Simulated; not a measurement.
# Timings for CH5BGeO: LDA, CCSD(T) and more

CH5BGeO has 9 atoms, and is taken here as neutral and with spin multiplicity 1. A run at the CCSD(T)/def2-TZVPP level (211 basis functions) took 2.5 min, on 2 threads of an Arm Neoverse V1. Every run below took under five minutes.

Neighbour distances include: Ge–O 1.85 Å, Ge–C 1.95 Å, B–Ge 2.33 Å, B–O 1.36 Å. Single points, computed with an electronic-structure code. Each run used 2 threads of an Arm Neoverse V1.

| Method | Basis | Energy (hartree) | Correlation energy (hartree) | HOMO–LUMO gap (eV) | Dipole (D) | Wall time | Notes |
| --- | --- | --- | --- | --- | --- | --- | --- |
| LDA | def2-TZVPP (211 functions) | −2213.92028 | – | 5.29 | – | 1.8 s |  |
| revPBE-D4 | def2-TZVPP (211 functions) | −2218.10074 | – | 5.52 | – | 2.8 s |  |
| B97M-V | def2-TZVPP (211 functions) | −2217.89418 | – | 6.00 | – | 14 s |  |
| r²SCAN-D4 | def2-TZVPP (211 functions) | −2218.20236 | – | 6.02 | 2.31 | 7.5 s | also forces |
| BHLYP-D4 | def2-TZVPP (211 functions) | −2218.20171 | – | 9.65 | – | 4.4 s |  |
| HSE06-D4 | def2-TZVPP (211 functions) | −2217.85742 | – | 6.83 | – | 4.4 s |  |
| PBE0-D4 | def2-TZVPP (211 functions) | −2217.86502 | – | 7.61 | – | 3.9 s |  |
| B2PLYP | def2-TZVPP (211 functions) | −2217.80868 | – | – | – | 7.5 s | 12 frozen orbitals |
| MP2 | def2-QZVPP (410 functions) | −2216.90154 | −1.05888 | – | – | 32 s | 12 frozen orbitals |
| RPA@PBE | def2-TZVPP (211 functions) | −2216.95659 | −1.22446 | – | – | 7.0 s | 12 frozen orbitals |
| CCSD(T) | def2-TZVPP (211 functions) | −2216.60865 | −0.81472 | – | – | 2.5 min | 12 frozen orbitals |

With matching settings and hardware, B2PLYP/def2-TZVPP took about 4.3 times as long as LDA/def2-TZVPP, RPA@PBE/def2-TZVPP about 4.0 times and CCSD(T)/def2-TZVPP about 86 times. No ratio to LDA/def2-TZVPP is drawn for r²SCAN-D4/def2-TZVPP or MP2/def2-QZVPP, since the runs differ in settings.

Neighbour distances at the start include: Ge–O 1.89 Å, Ge–C 1.97 Å, B–Ge 2.36 Å, B–O 1.37 Å. Geometry optimisations, computed with an electronic-structure code.

| Method | Basis | Energy (hartree) | Dipole (D) | Wall time | Hardware |
| --- | --- | --- | --- | --- | --- |
| r²SCAN-D4 | def2-SVP (99 functions) | −2217.77728 | 2.48 | 45 s | 1 thread, Arm Neoverse V2 |
| PBE0-D4 | def2-TZVP (171 functions) | −2217.86369 | 2.36 | 30 s | 2 threads, Arm Neoverse V1 |

No cost ratio is given, since the runs differ in hardware and settings.

The CCSD(T)/def2-TZVPP run was launched with `dft run in.yaml --threads 2 --pin off --events-out ev --progress --plain --max-ram 4352MiB`.

Times are wall-clock times, each measured once on a shared host, where other jobs can slow it. The program was a development build of December 2026, and later builds may differ in speed. Unless noted, its times include a search for a lower state from other starts. The results hold for the settings shown, and need not be converged.
